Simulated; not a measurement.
# Mg5Cd11O16 at 2 levels of theory: results, times and hardware

The system is a periodic cell of composition Mg5Cd11O16. A run at the HSE06 level (128 atoms, 1×1×1 k mesh) finished in 70 s, on one NVIDIA GB200 GPU and 8 threads of an Arm Neoverse V2. Every run below took under five minutes.

Cell: 128 atoms, space group P1, edges of 12.918 Å, angles of 60°, 11.91 Å³ per atom. Single points with forces, populations and analysis of states, run with an electronic-structure code. Settings: a 1×1×1 k mesh; no spin polarisation. Each run used one NVIDIA GB200 GPU and 8 threads of an Arm Neoverse V2.

| Method | Basis | Gap (eV) | Largest force (eV/Å) | Wall time |
| --- | --- | --- | --- | --- |
| r²SCAN | PAW, 500 eV | 0.75 | 0.118 | 5.9 s |
| HSE06 | PAW, 420 eV | 1.60 | 0.175 | 70 s |

No cost ratio is given, since the runs differ in settings.

The HSE06 run was launched with `dft run in.yaml --threads 8 --pin off --max-ram 118750MiB --runs-dir r --events-out ev --progress --plain --backend cuda --devices 0, --max-vram 170GiB`.

Times are wall-clock times, each measured once on a host shared with other jobs, which makes it rough. Other jobs may have used the GPU too. The times of the program are those of a development build of December 2026. Gaps are read on the k mesh, which can miss the band edges. Results belong to these settings; their convergence is not shown here.
